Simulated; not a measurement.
# How long does r²SCAN take for GaH4SOF?

GaH4SOF (SMILES O[SH+][GaH2-][F]) has 8 atoms, and is taken here as neutral and with spin multiplicity 1. A run at the r²SCAN-D4/def2-SVP level (98 basis functions) finished in 5.1 s, on 2 threads of an Intel Xeon at 2.5 GHz (Skylake/Cascade Lake). Every run below took under ten seconds.

Neighbour distances include: Ga–S 2.55 Å, Ga–F 1.77 Å, S–O 1.64 Å, Ga–H 1.54 to 1.55 Å. Single points, computed with an electronic-structure code. Each one ran with 2 threads of an Intel Xeon at 2.5 GHz (Skylake/Cascade Lake).

| Method | Basis | Energy (hartree) | Wall time | Notes |
| --- | --- | --- | --- | --- |
| r²SCAN-D4 | def2-SVP (98 functions) | −2499.89544 | 5.1 s | no search from other starts |
| HF | STO-3G (41 functions) | −2468.21007 | 1.3 s |  |

No ratio is drawn from the two times, since the runs differ in settings.

The r²SCAN-D4/def2-SVP run was launched with `dft run input.yaml --threads 2 --pin off --max-ram 4350MiB --events-out events.jsonl --progress --plain --runs-dir runs`.

Times are wall-clock times, each measured once on a shared host, where other jobs can slow it. The program was a development build of December 2026, and later builds may differ in speed. Unless noted, its times include a search for a lower state from other starts. Results belong to these settings; their convergence is not shown here.
